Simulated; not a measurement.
# ZnH3OBr: results and run times by method

ZnH3OBr has 6 atoms, and is taken here as neutral and with spin multiplicity 1. A run at the CCSD(T)/def2-TZVPP level (185 basis functions) finished in 79 s, on 4 threads of an Intel Xeon at 2.5 GHz. Every run below took under five minutes.

Neighbour distances include: Zn–Br 3.01 Å, Zn–O 1.79 Å, Br–H 1.42 Å, Zn–H 1.52 Å. The geometry need not be a minimum. Single points, run with an electronic-structure code. Hardware for each run: 4 threads of an Intel Xeon at 2.5 GHz.

| Method | Basis | Energy (hartree) | Correlation energy (hartree) | HOMO–LUMO gap (eV) | Wall time | Notes |
| --- | --- | --- | --- | --- | --- | --- |
| LDA | def2-TZVPP (185 functions) | −4423.61133 | – | – | 2.3 s |  |
| PBE-D4 | def2-TZVPP (185 functions) | −4429.89124 | – | – | 2.7 s |  |
| B97M-V | def2-TZVPP (185 functions) | −4429.78476 | – | – | 9.0 s |  |
| r²SCAN-D4 | def2-TZVPP (185 functions) | −4430.56029 | – | – | 4.3 s |  |
| HF | STO-3G (44 functions) | −4377.41486 | – | – | 1.8 s |  |
| B3LYP-D4 | def2-TZVPP (185 functions) | −4430.71587 | – | – | 4.0 s |  |
| PBE0-D4 | def2-TZVPP (185 functions) | −4429.99622 | – | 7.60 | 4.4 s |  |
| ωB97M-V | def2-TZVPP (185 functions) | −4430.35298 | – | – | 10 s |  |
| PBE-QIDH | def2-TZVPP (185 functions) | −4429.42988 | – | – | 7.5 s | 19 frozen orbitals |
| MP2 | def2-QZVPP (336 functions) | −4428.39691 | −1.43424 | – | 21 s | 19 frozen orbitals |
| RPA@PBE | def2-TZVPP (185 functions) | −4428.28035 | −1.48270 | – | 5.5 s | 19 frozen orbitals |
| CCSD(T) | def2-TZVPP (185 functions) | −4427.92515 | −1.05828 | – | 79 s | 19 frozen orbitals |

At the same numerical settings on the same kind of machine, PBE-QIDH/def2-TZVPP took about 2.8 times as long as PBE-D4/def2-TZVPP, RPA@PBE/def2-TZVPP about 2.1 times and CCSD(T)/def2-TZVPP about 29 times. No ratio to PBE-D4/def2-TZVPP is drawn for MP2/def2-QZVPP, since the runs differ in settings.

The CCSD(T)/def2-TZVPP run was launched with `dft run in.yaml --threads 4 --pin off --events-out ev --progress --plain --max-ram 9574MiB`.

Each time is the wall time of a single run on a shared host, where other jobs can slow it. The times of the program are those of a development build of December 2026. Unless noted, its times include a search for a lower state from other starts. The results hold for the settings shown, and need not be converged.
